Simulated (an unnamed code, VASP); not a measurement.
# Li31F33: PBEsol and HSE06

The system is a supercell of composition Li31F33 with a charge of +3 per cell. A run at the HSE06 level (64 atoms, 1×1×1 shifted k mesh) took 25 s in the unnamed code, on one NVIDIA GB200 GPU and 8 threads of an Arm Neoverse V2.

Cell: 64 atoms, edges of 8.015 Å, angles of 90°, 8.05 Å³ per atom. Single point with forces, populations and analysis of states, computed with the unnamed code. Settings: plane waves to 420 eV with PAW; a 1×1×1 shifted k mesh; spin-polarised; symmetry off; total moment held. HSE06 took 25 s on one NVIDIA GB200 GPU and 8 threads of an Arm Neoverse V2. Result: gap 0.31 eV, largest force 0.266 eV/Å, net moment 1.00 μB.

At one k point in this cell, the results of HSE06 may be off.

Cell: 64 atoms, edges of 8.015 Å, angles of 90°, 8.05 Å³ per atom. Its atoms' positions may differ from those above. Single point with forces, stress and populations, run with VASP 6.6.1. Settings: plane waves to 650 eV with PAW (F, Li_sv); a 1×1×1 shifted k mesh; spin-polarised; symmetry off; PBEsol. Result: largest force 0.052 eV/Å, net moment 4.70 μB.

The HSE06 run was launched with `dft run in.yaml --threads 8 --pin off --max-ram 118750MiB --runs-dir r --events-out ev --progress --plain --backend cuda --devices 0, --max-vram 170GiB`.

Times are wall-clock times, each measured once on a shared host, where other jobs can slow it. Other jobs may have used the GPU too. The times of the unnamed code are those of a development build of December 2026. With spin, its times can include a search for a lower state. Gaps lie between the cell's highest filled and lowest empty level on the k mesh. The 1×1×1 mesh is coarse, and a denser one would cost more. Results belong to these settings; their convergence is not shown here.
